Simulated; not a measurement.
# In2H4Cl2 at 2 levels of theory: results, times and hardware

In2H4Cl2 has 8 atoms, and is taken here with a charge of −1 and with spin multiplicity 2. A run at the PBE0/def2-TZVPD level (240 basis functions) finished in 24 s, on 2 threads of an Arm Neoverse N1. Every run below took under a minute.

Neighbour distances: In–Cl 2.58 Å, In–H 1.71 Å. Single point, run with an electronic-structure code. Settings: def2-TZVPD (240 functions); unrestricted; no search from other starts; core potential. PBE0 took 24 s on 2 threads of an Arm Neoverse N1. Result: energy −1302.89935 hartree.

Another geometry was used too. Neighbour distances: In–Cl 2.54 to 2.75 Å, In–H 1.44 to 1.84 Å. The geometry need not be a minimum. Single point, computed with an electronic-structure code. Settings: def2-mTZVP (128 functions); unrestricted; core potential. B97M-V took 19 s on 4 threads of an Intel Xeon Platinum 8259CL (Cascade Lake). Result: energy −1302.93812 hartree.

The PBE0/def2-TZVPD run was launched with `dft run input.yaml --threads 2 --pin off --max-ram 5220MiB --events-out events.jsonl --progress --plain --runs-dir runs`.

Times are wall-clock times, each measured once on a shared host, where other jobs can slow it. The times of the program are those of a development build of December 2026. Unless noted, its times include a search for a lower state from other starts. The results hold for the settings shown, and need not be converged.
